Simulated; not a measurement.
# Si2NH3F2 at 2 levels of theory: results, times and hardware

Si2NH3F2 (SMILES F[Si](F)=N[SiH3]) has 8 atoms, and is taken here as neutral and with spin multiplicity 1. A run at the r²SCAN-D4/def2-SVP level (93 basis functions) took 2.0 s, on 1 thread of an Intel Xeon Platinum 8375C (Ice Lake).

Neighbour distances: Si–F 1.58 to 1.59 Å, Si–N 1.60 to 1.74 Å, Si–H 1.46 to 1.47 Å. Single points, run with an electronic-structure code. Hardware for each run: 1 thread of an Intel Xeon Platinum 8375C (Ice Lake).

| Method | Basis | Energy (hartree) | HOMO–LUMO gap (eV) | Wall time | Notes |
| --- | --- | --- | --- | --- | --- |
| r²SCAN-D4 | def2-SVP (93 functions) | −834.77623 | 4.65 | 2.0 s | no search from other starts |
| HF | STO-3G (36 functions) | −822.73623 | – | 0.26 s |  |

No ratio is drawn from the two times, since the runs differ in settings.

The r²SCAN-D4/def2-SVP run was launched with `dft run input.yaml --threads 1 --pin off --max-ram 2610MiB --events-out events.jsonl --progress --plain --runs-dir runs`.

Each time is the wall time of a single run on a shared host, where other jobs can slow it. The times of the program are those of a development build of December 2026. Unless noted, its times include a search for a lower state from other starts. The results hold for the settings shown, and need not be converged.
